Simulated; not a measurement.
# C5H8Cl2O at 2 levels of theory: results, times and hardware

C5H8Cl2O (SMILES CC(Cl)C=C(Cl)CO) has 16 atoms, and is taken here as neutral and with spin multiplicity 1. A run at the r²SCAN-D4/def2-SVP level (160 basis functions) took 2.0 s, on 4 threads of an Arm Neoverse V2. Every run below took under ten seconds.

Neighbour distances include: C–Cl 1.73 to 1.82 Å, C–O 1.40 Å, C–C 1.33 to 1.52 Å, O–H 0.97 Å. Single points, computed with an electronic-structure code. Each one ran with 4 threads of an Arm Neoverse V2.
- r²SCAN-D4 (def2-SVP, 160 functions; no search from other starts): 2.0 s; energy −1190.24837 hartree
- HF (STO-3G, 56 functions): 0.22 s; energy −1174.64811 hartree

No ratio is drawn from the two times, since the runs differ in settings.

The r²SCAN-D4/def2-SVP run was launched with `dft run input.yaml --threads 4 --pin off --max-ram 7830MiB --events-out events.jsonl --progress --plain --runs-dir runs`.

Each time is the wall time of a single run on a host shared with other jobs, which makes it rough. The program was a development build of December 2026, and later builds may differ in speed. Unless noted, its times include a search for a lower state from other starts. Results belong to these settings; their convergence is not shown here.
